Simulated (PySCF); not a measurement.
# C5H6Cl2O: results and run times by method

C5H6Cl2O (SMILES C=COC=CC(Cl)Cl) has 14 atoms, and is taken here as neutral and with spin multiplicity 1. An NMR calculation at the PBE0/pcSseg-1 level (180 basis functions) needed 23 s in PySCF, on 1 thread of an Arm Neoverse V1. Every run below took under a minute.

Neighbour distances: C–Cl 1.79 Å, C–O 1.35 to 1.36 Å, C–C 1.32 to 1.48 Å, C–H 1.07 to 1.09 Å. NMR calculations with field gradients, computed with PySCF 2.14.0 (with in-house routines). Settings: density fitting. Hardware for each run: 1 thread of an Arm Neoverse V1.

| Method | Basis | Mean C shielding (ppm) | Mean H shielding (ppm) | HOMO–LUMO gap (eV) | Wall time | Notes |
| --- | --- | --- | --- | --- | --- | --- |
| B3LYP | cc-pVDZ (150 functions) | 80.9 | 26.10 | 5.85 | 19 s | continuum solvent, acetone |
| PBE0 | pcSseg-1 (180 functions) | 66.6 | 25.97 | 6.31 | 23 s |  |

No cost ratio is given, since the runs differ in settings.

Each time is the wall time of a single run on a host shared with other jobs, which makes it rough. The results hold for the settings shown, and need not be converged.
